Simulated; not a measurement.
What r²SCAN and CCSD(T) cost for C5H6FN

C5H6FN (SMILES C=C(F)C(C)C#N) has 13 atoms, and is taken here as neutral and with spin multiplicity 1. A run at the CCSD(T)/def2-SVP level (128 basis functions) took 17 s, on 2 threads of an Intel Xeon Platinum 8375C (Ice Lake). Every run below took under a minute.

Neighbour distances: C–F 1.35 Å, C–N 1.16 Å, C–C 1.33 to 1.55 Å, C–H 1.09 to 1.11 Å. Single points, computed with an electronic-structure code. Each run used 2 threads of an Intel Xeon Platinum 8375C (Ice Lake).

Method   Basis                       Energy (hartree)  Correlation energy (hartree)  Wall time  Notes
MP2      def2-TZVPP (301 functions)  −348.06886        −1.24353                      8.4 s      7 frozen orbitals
CCSD(T)  def2-SVP (128 functions)    −347.51058        −1.08933                      17 s       7 frozen orbitals

No ratio is drawn from the two times, since the runs differ in settings.

Another geometry was used too. Neighbour distances: C–F 1.35 Å, C–N 1.14 Å, C–C 1.32 to 1.53 Å, C–H 1.07 to 1.10 Å. Single point, computed with an electronic-structure code. Settings: def2-SVP (128 functions); no search from other starts. r²SCAN-D4 took 1.8 s on 2 threads of an Intel Xeon Platinum 8375C (Ice Lake). Result: energy −348.23374 hartree.

The CCSD(T)/def2-SVP run was launched with:
    dft run input.yaml --threads 2 --pin off --max-ram 4350MiB --events-out events.jsonl --progress --plain --runs-dir runs

Times are wall-clock times, each measured once on a host shared with other jobs, which makes it rough. The program was a development build of December 2026, and later builds may differ in speed. Unless noted, its times include a search for a lower state from other starts. The results hold for the settings shown, and need not be converged.
